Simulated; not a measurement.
# Si2H2BrClF: results and run times by method

Si2H2BrClF (SMILES F[SiH](Br)[SiH+]Cl) has 7 atoms, and is taken here with a charge of +1 and with spin multiplicity 1. A run at the r²SCAN-D4/def2-SVP level (110 basis functions) finished in 1.7 s, on 2 threads of an Intel Xeon Platinum 8375C (Ice Lake).

Neighbour distances include: Si–Br 2.18 Å, Si–Cl 1.94 Å, Si–Si 2.39 Å, Si–F 1.59 Å. Single points, computed with an electronic-structure code. Each one ran with 2 threads of an Intel Xeon Platinum 8375C (Ice Lake).

| Method | Basis | Energy (hartree) | HOMO–LUMO gap (eV) | Wall time | Notes |
| --- | --- | --- | --- | --- | --- |
| r²SCAN-D4 | def2-SVP (110 functions) | −3713.35399 | 2.40 | 1.7 s | no search from other starts |
| HF | STO-3G (52 functions) | −3669.54007 | – | 0.34 s |  |

No cost ratio is given, since the runs differ in settings.

The r²SCAN-D4/def2-SVP run was launched with `dft run input.yaml --threads 2 --pin off --max-ram 4350MiB --events-out events.jsonl --progress --plain --runs-dir runs`.

Each time is the wall time of a single run on a shared host, where other jobs can slow it. The times of the program are those of a development build of December 2026. Unless noted, its times include a search for a lower state from other starts. The results hold for the settings shown, and need not be converged.
